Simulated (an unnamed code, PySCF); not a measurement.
# What MP2 cost for C2H8N2Si2

C2H8N2Si2 (SMILES C#C[SiH2]N[SiH2]N) has 14 atoms, and is taken here as neutral and with spin multiplicity 1. A run at the MP2/def2-TZVPP level (320 basis functions) took 12 s in the unnamed code, on 2 threads of an Intel Xeon Platinum 8259CL (Cascade Lake).

Neighbour distances include: Si–N 1.72 to 1.74 Å, Si–C 1.85 Å, C–C 1.22 Å, Si–H 1.49 to 1.50 Å. NMR calculations, computed with PySCF 2.14.0 (with in-house routines). Settings: density fitting. Hardware for each run: 1 thread of an Arm Neoverse V2.
- KT2 (pcSseg-2, 342 functions): mean C shielding 92.8 ppm, mean H shielding 27.85 ppm, HOMO–LUMO gap 4.85 eV
- PBE0 (pcSseg-1, 156 functions; continuum solvent, dimethylsulfoxide): mean C shielding 86.6 ppm, mean H shielding 27.99 ppm, HOMO–LUMO gap 7.11 eV

Another geometry was used too. Neighbour distances include: Si–N 1.72 to 1.74 Å, Si–C 1.84 Å, C–C 1.22 Å, Si–H 1.49 to 1.50 Å. Single points, run with the unnamed code. Each run used 2 threads of an Intel Xeon Platinum 8259CL (Cascade Lake).
- MP2 (def2-TZVPP, 320 functions; 14 frozen orbitals): 12 s; energy −768.27177 hartree, correlation energy −0.97028 hartree
- CCSD(T) (def2-SVP, 132 functions; 14 frozen orbitals): 21 s; energy −767.73287 hartree, correlation energy −0.86934 hartree

No ratio is drawn from the two times, since the runs differ in settings.

Another geometry was used too. Neighbour distances include: Si–N 1.73 Å, Si–C 1.86 Å, C–C 1.20 Å, Si–H 1.46 to 1.47 Å. Single point, run with the unnamed code. Settings: def2-SVP (132 functions); no search from other starts. r²SCAN-D4 took 2.6 s on 2 threads of an Intel Xeon Platinum 8259CL (Cascade Lake). Result: energy −769.03204 hartree, HOMO–LUMO gap 5.56 eV.

The MP2/def2-TZVPP run was launched with `dft run input.yaml --threads 2 --pin off --max-ram 5220MiB --events-out events.jsonl --progress --plain --runs-dir runs`.

Times are wall-clock times, each measured once on a shared host, where other jobs can slow it. The times of the unnamed code are those of a development build of December 2026. Unless noted, its times include a search for a lower state from other starts. The results hold for the settings shown, and need not be converged.
